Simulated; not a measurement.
# How long does r²SCAN take for C2H3Ge?

C2H3Ge has 6 atoms, and is taken here with a charge of +1 and with spin multiplicity 1. A run at the r²SCAN-D4/def2-SVP level (75 basis functions) needed 2.9 s, on 1 thread of an Arm Neoverse N1. Every run below took under ten seconds.

Neighbour distances: Ge–C 1.91 Å, C–C 1.22 Å, C–H 1.06 Å. No bond of normal length joins C2HGe, H and H, which come within 0.86 Å. Single points, computed with an electronic-structure code. Each one ran with 1 thread of an Arm Neoverse N1.
- r²SCAN-D4 (def2-SVP, 75 functions; no search from other starts): 2.9 s; energy −2154.21654 hartree
- HF (STO-3G, 31 functions): 0.26 s; energy −2127.93024 hartree

No ratio is drawn from the two times, since the runs differ in settings.

The r²SCAN-D4/def2-SVP run was launched with `dft run input.yaml --threads 1 --pin off --max-ram 2610MiB --events-out events.jsonl --progress --plain --runs-dir runs`.

Each time is the wall time of a single run on a shared host, where other jobs can slow it. The program was a development build of December 2026, and later builds may differ in speed. Unless noted, its times include a search for a lower state from other starts. Results belong to these settings; their convergence is not shown here.
